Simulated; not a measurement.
# CHClFSn: results and run times by method

CHClFSn (SMILES [F][Sn]=[CH]Cl) has 5 atoms, and is taken here as neutral and with spin multiplicity 2. A run at the CCSD(T)/def2-SVP level (77 basis functions) needed 13 s, on 1 thread of an Intel Xeon 6975P-C (Granite Rapids). Every run below took under a minute.

Neighbour distances: Sn–F 1.97 Å, Sn–C 2.19 Å, C–Cl 1.73 Å, C–H 1.10 Å. Single points, computed with an electronic-structure code. Settings: unrestricted; core potential. Hardware for each run: 1 thread of an Intel Xeon 6975P-C (Granite Rapids).

| Method | Basis | Energy (hartree) | Correlation energy (hartree) | Dipole (D) | Wall time | Notes |
| --- | --- | --- | --- | --- | --- | --- |
| PBE0 | def2-TZVPD (188 functions) | −812.82352 | – | 2.02 | 8.1 s | also forces |
| MP2 | def2-TZVPP (168 functions) | −811.68610 | −0.88224 | – | 7.2 s | 11 frozen orbitals |
| CCSD(T) | def2-SVP (77 functions) | −811.02846 | −0.57015 | – | 13 s | 11 frozen orbitals |

No ratio to PBE0/def2-TZVPD is drawn for MP2/def2-TZVPP or CCSD(T)/def2-SVP, since the runs differ in settings.

Another geometry was used too. Neighbour distances: Sn–F 2.05 Å, Sn–C 2.23 Å, C–Cl 1.69 Å, C–H 1.09 Å. Single point, computed with an electronic-structure code. Settings: def2-SVP (77 functions); unrestricted; no search from other starts; core potential. r²SCAN-D4 took 2.0 s on 1 thread of an Intel Xeon 6975P-C (Granite Rapids). Result: energy −812.74944 hartree.

The CCSD(T)/def2-SVP run was launched with `dft run input.yaml --threads 1 --pin off --max-ram 2610MiB --events-out events.jsonl --progress --plain --runs-dir runs`.

Each time is the wall time of a single run on a shared host, where other jobs can slow it. The program was a development build of December 2026, and later builds may differ in speed. Unless noted, its times include a search for a lower state from other starts. Results belong to these settings; their convergence is not shown here.
